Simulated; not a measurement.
Timings for As4S2: PBE, PBE0 and more

As4S2 has 6 atoms, and is taken here as neutral and with spin multiplicity 3, which need not be its ground state. A run at the PBE0-D4/def2-TZVP level (266 basis functions) needed 33 s, on 4 threads of an Arm Neoverse V1. Every run below took under a minute.

Neighbour distances: As–As 2.42 to 2.58 Å, As–S 2.20 to 2.50 Å. Single points, computed with an electronic-structure code. Settings: def2-TZVP (266 functions); unrestricted; no search from other starts. Hardware for each run: 4 threads of an Arm Neoverse V1.

Method   Energy (hartree)  Wall time  Notes
LDA      −9724.16127       7.0 s      started from an earlier run
PBE-D4   −9738.34664       15 s       started from an earlier run
PBE0-D4  −9738.63956       33 s

No ratio to PBE-D4 is drawn for PBE0-D4, since the runs differ in settings.

The PBE0-D4 run was launched with:
    dft run in.yaml --threads 4 --pin off --events-out ev --progress --plain --max-ram 4787MiB

Times are wall-clock times, each measured once on a host shared with other jobs, which makes it rough. The times of the program are those of a development build of December 2026. The results hold for the settings shown, and need not be converged.
